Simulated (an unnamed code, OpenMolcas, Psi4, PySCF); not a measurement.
The cost of calculations on AlH2Cl

AlH2Cl (SMILES [AlH2][Cl]) has 4 atoms, and is taken here as neutral and with spin multiplicity 1.

Neighbour distances: Al–Cl 2.01 Å, Al–H 1.54 Å. Single points, run with the unnamed code. Settings: STO-3G (20 functions). Each one ran with 1 thread of an Arm Neoverse V1.

Method    Energy (hartree)  Correlation energy (hartree)  Wall time  Notes
PBE       −695.58968        –                             0.99 s
SVWN5     −693.31476        –                             0.69 s
r²SCAN    −695.91786        –                             2.4 s
HF        −694.83061        –                             0.12 s
B3LYP     −695.95713        –                             1.1 s
PBE0      −695.70469        –                             0.99 s
ωB97M-V   −696.01930        –                             16 s
B2PLYP    −695.65486        –                             1.4 s      10 frozen orbitals
MP2       −694.86289        −0.03229                      0.12 s     10 frozen orbitals
RPA@PBE   −694.90208        −0.08478                      1.5 s      10 frozen orbitals
CCSD(T)   −694.87720        −0.04659                      0.16 s     10 frozen orbitals
CCSDT     −694.87738        −0.04678                      0.20 s     10 frozen orbitals
CCSDT(Q)  −694.87739        −0.04678                      0.22 s     10 frozen orbitals
CCSDTQ    −694.87739        −0.04678                      1.6 s      10 frozen orbitals
full CI   −694.87739        –                             0.90 s     10 frozen orbitals

With matching settings and hardware, B2PLYP took about 1.3 times as long as B3LYP, and RPA@PBE about 1.4 times. No ratio to B3LYP is drawn for the other higher levels, because of different settings or a very short run. CCSDTQ lies 0.19 millihartree below CCSD(T).

Another geometry was used too. Neighbour distances: Al–Cl 2.11 Å, Al–H 1.58 Å. NMR calculations, run with PySCF 2.14.0 (with in-house routines). Settings: pcSseg-2 (114 functions); density fitting. Hardware for each run: 1 thread of an Arm Neoverse V1.

Method  Mean H shielding (ppm)  HOMO–LUMO gap (eV)
PBE     25.89                   4.83
B3LYP   26.35                   6.46

Neighbour distances: Al–Cl 2.01 Å, Al–H 1.54 Å. Single points, computed with OpenMolcas 26.06. Settings: STO-3G (20 functions). Each one ran with 1 thread of an Intel Xeon Platinum 8375C (Ice Lake).

Method   Energy (hartree)  Correlation energy (hartree)  HOMO–LUMO gap (eV)  Dipole (D)  Notes
PBE      −695.58968        –                             6.94                1.88
r²SCAN   −695.91787        –                             7.74                1.95
HF       −694.83061        –                             17.34               2.31
PBE0     −695.70469        –                             9.52                2.07
B2PLYP   −695.65486        –                             –                   –           10 frozen orbitals
MP2      −694.86289        −0.03229                      –                   –           10 frozen orbitals
CISD     −694.87577        −0.04516                      –                   –           10 frozen orbitals
CCSD(T)  −694.87720        −0.04659                      –                   –           10 frozen orbitals; Cholesky decomposition

The geometry is the same as just above. Single points, computed with Psi4 1.11.

Method  Basis                        Energy (hartree)  Correlation energy (hartree)  HOMO–LUMO gap (eV)  Dipole (D)  Notes
PBE     6-31G* (40 functions)        −703.49663        –                             4.91                0.73        also forces
r²SCAN  3-21G (30 functions)         −700.19208        –                             5.38                1.47        also forces
HF      def2-SVP (46 functions)      −702.41433        –                             13.02               0.65        also forces
PBE0    def2-SVP (46 functions)      −703.38201        –                             7.01                0.51
MP2     aug-cc-pVQZ (260 functions)  −702.97528        −0.29869                      –                   –           10 frozen orbitals; density fitting; density fitting for correlation
CCSD    6-311G (48 functions)        −702.69784        −0.10468                      –                   –           10 frozen orbitals; density fitting; density fitting for correlation; also forces

No ratio to PBE/6-31G* is drawn for the higher levels, since the runs differ in hardware or settings.

The MP2/aug-cc-pVQZ run was launched with:
    python job.py

Times are wall-clock times, each measured once on a shared host, where other jobs can slow it. The unnamed code was a development build of December 2026, and later builds may differ in speed. Unless noted, its times include a search for a lower state from other starts. The results hold for the settings shown, and need not be converged.
